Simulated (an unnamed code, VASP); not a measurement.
# The cost of calculations on AuAg

The system is a crystal of composition AuAg. A relaxation of cell and atoms at the r²SCAN level (6 atoms, 12×12×6 k mesh) took 6.5 min in the unnamed code, on 1 thread of an Intel Xeon Platinum 8488C (Sapphire Rapids).

Starting cell: 6 atoms, space group P3m1, edges of 4.627, 4.627 and 5.667 Å, angles of 90°, 90° and 120°, 17.51 Å³ per atom. Relaxation of cell and atoms, run with the unnamed code. Settings: plane waves to 500 eV with PAW; a 12×12×6 k mesh; no spin polarisation. r²SCAN took 6.5 min on 1 thread of an Intel Xeon Platinum 8488C (Sapphire Rapids). Result: relaxed volume 17.51 Å³/atom, no gap.

Starting cell: 2 atoms, space group Pm-3m, edges of 3.258 Å, angles of 90°, 17.28 Å³ per atom. Relaxation of cell and atoms, computed with VASP 6.6.1. Settings: plane waves to 600 eV with PAW (Ag, Au); a 14×14×14 k mesh; no spin polarisation; PBE. Result: relaxed volume 17.98 Å³/atom, no gap.

The r²SCAN run was launched with `dft run input.yaml --threads 1 --pin off --max-ram 2560MiB --backend cpu --events-out ev --progress --plain --runs-dir out`.

Each time is the wall time of a single run on a host shared with other jobs, which makes it rough. The unnamed code was a development build of December 2026, and later builds may differ in speed. Results belong to these settings; their convergence is not shown here.
